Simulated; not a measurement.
Cu3N3H6 at 2 levels of theory: results, times and hardware

Cu3N3H6 has 12 atoms, and is taken here with a charge of −1 and with spin multiplicity 2. A run at the PBE0-D4/def2-TZVPD level (309 basis functions) needed 41 s, on 4 threads of an Arm Neoverse V1. Every run below took under a minute.

Neighbour distances: Cu–Cu 2.55 Å, Cu–N 1.92 Å, N–H 1.02 Å. Single points, run with an electronic-structure code. Settings: def2-TZVPD (309 functions); unrestricted; no search from other starts. Each one ran with 4 threads of an Arm Neoverse V1.

Method   Energy (hartree)  Wall time  Notes
PBE-D4   −5088.79027       16 s       started from an earlier run
PBE0-D4  −5088.75679       41 s

No ratio is drawn from the two times, since the runs differ in settings. The highest filled level lies above zero in at least one run, where the extra charge is then held only by the finite basis.

The PBE0-D4 run was launched with:
    dft run in.yaml --threads 4 --pin off --events-out ev --progress --plain --max-ram 4787MiB

Times are wall-clock times, each measured once on a host shared with other jobs, which makes it rough. The program was a development build of December 2026, and later builds may differ in speed. Results belong to these settings; their convergence is not shown here.
